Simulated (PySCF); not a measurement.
# The cost of calculations on C6H11PSi

C6H11PSi (SMILES C[SiH2]P1C=CCC=C1) has 19 atoms, and is taken here as neutral and with spin multiplicity 1. An NMR calculation at the PBE0/pcSseg-1 level (205 basis functions) needed 33 s in PySCF, on 1 thread of an Arm Neoverse V2. Every run below took under a minute.

Neighbour distances include: Si–P 2.27 Å, C–P 1.82 Å, Si–C 1.88 Å, C–C 1.34 to 1.50 Å. NMR calculations, computed with PySCF 2.14.0 (with in-house routines). Settings: pcSseg-1 (205 functions); density fitting. Each one ran with 1 thread of an Arm Neoverse V2.
- PBE0 (continuum solvent, dimethylsulfoxide): 33 s; mean C shielding 91.8 ppm, mean H shielding 27.57 ppm, HOMO–LUMO gap 5.50 eV
- ωB97X-D: 44 s; mean C shielding 91.5 ppm, mean H shielding 27.86 ppm, HOMO–LUMO gap 8.93 eV

No cost ratio is given, since the runs differ in settings.

Times are wall-clock times, each measured once on a shared host, where other jobs can slow it. Results belong to these settings; their convergence is not shown here.
